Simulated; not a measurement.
# What PBE and HSE06 cost for ZnSnO3

The system is a crystal of composition ZnSnO3. A run at the HSE06 level (10 atoms, 4×4×4 k mesh) finished in 39 s, on one NVIDIA H100 GPU and 2 threads of an AMD EPYC 7R13 (Zen 3). Every run below took under five minutes.

Cell: 10 atoms, space group R3c, edges of 5.659 Å, angles of 56.4°, 11.76 Å³ per atom. Single points with forces and stress, computed with an electronic-structure code. Settings: no spin polarisation.

| Method | Basis | k mesh | Gap (eV) | Pressure (GPa) | Largest force (eV/Å) | Wall time | Hardware | Notes |
| --- | --- | --- | --- | --- | --- | --- | --- | --- |
| PBE | PAW (an earlier set), 420 eV | 6×6×6 | 1.07 | −0.8 | 0.030 | 4.0 s | 8 threads, Intel Xeon Platinum 8259CL (Cascade Lake) |  |
| PBEsol | PAW (an earlier set), 420 eV | 6×6×6 | 0.99 | −7.1 | 0.055 | 3.1 s | 8 threads, Intel Xeon Platinum 8259CL (Cascade Lake) |  |
| r²SCAN | PAW, 500 eV | 6×6×6 | 1.64 | −8.3 | 0.099 | 18 s | 2 threads, AMD EPYC 7R13 (Zen 3) | also bands on a path |
| HSE06 | PAW, 420 eV | 4×4×4 | 2.73 | −8.8 | 0.221 | 39 s | 1 × NVIDIA H100 + 2 threads, AMD EPYC 7R13 (Zen 3) | also fields on a grid |
| PBE0 | PAW, 420 eV | 4×4×4 | 3.43 | −9.0 | 0.219 | 1.8 min | 1 × NVIDIA H100 + 2 threads, AMD EPYC 7R13 (Zen 3) | also bands on a path and fields on a grid |

No ratio to PBE is drawn for r²SCAN, HSE06 or PBE0, since the runs differ in hardware and settings.

Starting cell: 10 atoms, space group R3c, edges of 5.652 Å, angles of 56.4°, 11.71 Å³ per atom. Relaxations of cell and atoms, computed with an electronic-structure code. Further output: fields on a grid. Settings: a 6×6×6 k mesh; no spin polarisation. Each run used 4 threads of an Intel Xeon at 2.5 GHz (Skylake/Cascade Lake).

| Method | Basis | Relaxed volume (Å³/atom) | Gap (eV) | Wall time |
| --- | --- | --- | --- | --- |
| PBEsol | PAW, 420 eV | 11.27 | 1.25 | 1.8 min |
| r²SCAN | PAW, 500 eV | 11.24 | 2.00 | 3.1 min |

No ratio is drawn from the two times, since the runs differ in settings.

The r²SCAN (relaxation) run was launched with `dft run input.yaml --threads 4 --pin off --max-ram 6451MiB --backend cpu --events-out ev --progress --plain --runs-dir out`.

Times are wall-clock times, each measured once on a host shared with other jobs, which makes it rough. Other jobs may have used the GPU too. The program was a development build of December 2026, and later builds may differ in speed. Gaps are read on the k mesh, which can miss the band edges. Results belong to these settings; their convergence is not shown here.
